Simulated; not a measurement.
# What HF and r²SCAN cost for C2CaGa

C2CaGa has 4 atoms, and is taken here with a charge of −1 and with spin multiplicity 3, which need not be its ground state. A run at the r²SCAN-D4/def2-SVPD level (105 basis functions) finished in 13 s, on 2 threads of an Arm Neoverse V2.

Neighbour distances: Ca–Ga 1.81 Å, Ga–C 1.33 Å, Ca–C 2.52 Å. Single points, run with an electronic-structure code. Settings: unrestricted. Each run used 2 threads of an Arm Neoverse V2.

| Method | Basis | Energy (hartree) | Wall time | Notes |
| --- | --- | --- | --- | --- |
| r²SCAN-D4 | def2-SVPD (105 functions) | −2677.12562 | 13 s | no search from other starts |
| HF | STO-3G (41 functions) | −2644.75853 | 2.6 s |  |

No ratio is drawn from the two times, since the runs differ in settings. ⟨S²⟩ of the unrestricted determinant reaches 2.93, against 2.00 for a pure spin state.

The r²SCAN-D4/def2-SVPD run was launched with `dft run input.yaml --threads 2 --pin off --max-ram 4350MiB --events-out events.jsonl --progress --plain --runs-dir runs`.

Times are wall-clock times, each measured once on a shared host, where other jobs can slow it. The program was a development build of December 2026, and later builds may differ in speed. Unless noted, its times include a search for a lower state from other starts. The results hold for the settings shown, and need not be converged.
